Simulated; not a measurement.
Timings for SnSb2Te4: PBE, HSE06 and more

The system is a crystal of composition SnSb2Te4. A run at the HSE06 level (7 atoms, 4×4×4 k mesh) finished in 2.9 min, on one NVIDIA H100 GPU and 2 threads of an AMD EPYC 7R13 (Zen 3).

Cell: 7 atoms, space group R-3m, edges of 14.608 Å, angles of 17.1°, 33.76 Å³ per atom. Single points with forces, stress and bands on a path, run with an electronic-structure code. Settings: no spin polarisation.

Method  Basis        k mesh  Gap (eV)  Pressure (GPa)  Largest force (eV/Å)  Wall time  Hardware                                            Notes
PBE     PAW, 420 eV  8×8×8   0.45      0.8             0.160                 41 s       2 threads, AMD EPYC 7R13 (Zen 3)                    also fields on a grid
r²SCAN  PAW, 500 eV  8×8×8   0.59      0.1             0.036                 52 s       2 threads, AMD EPYC 7R13 (Zen 3)
HSE06   PAW, 420 eV  4×4×4   0.70      −0.8            0.316                 2.9 min    1 × NVIDIA H100 + 2 threads, AMD EPYC 7R13 (Zen 3)
PBE0    PAW, 420 eV  4×4×4   1.21      −0.8            0.342                 3.7 min    1 × NVIDIA H100 + 2 threads, AMD EPYC 7R13 (Zen 3)

No ratio to PBE is drawn for r²SCAN, HSE06 or PBE0, since the runs differ in hardware or settings.

Starting cell: 7 atoms, space group R-3m, edges of 14.565 Å, angles of 17.3°, 34.09 Å³ per atom. Relaxations of cell and atoms, run with an electronic-structure code. Settings: a 6×6×6 k mesh; no spin polarisation. Hardware for each run: 4 threads of an Intel Xeon 6975P-C (Granite Rapids).

Method  Basis        Relaxed volume (Å³/atom)  Gap (eV)  Wall time
LDA     PAW, 420 eV  30.67                     0.06      21 s
r²SCAN  PAW, 500 eV  33.76                     0.59      36 s

No cost ratio is given, since the runs differ in settings.

The r²SCAN (relaxation) run was launched with:
    dft run input.yaml --threads 4 --pin off --max-ram 7372MiB --backend cpu --events-out ev --progress --plain --runs-dir out

Each time is the wall time of a single run on a host shared with other jobs, which makes it rough. Other jobs may have used the GPU too. The program was a development build of December 2026, and later builds may differ in speed. Gaps are read on the k mesh, which can miss the band edges. The results hold for the settings shown, and need not be converged.
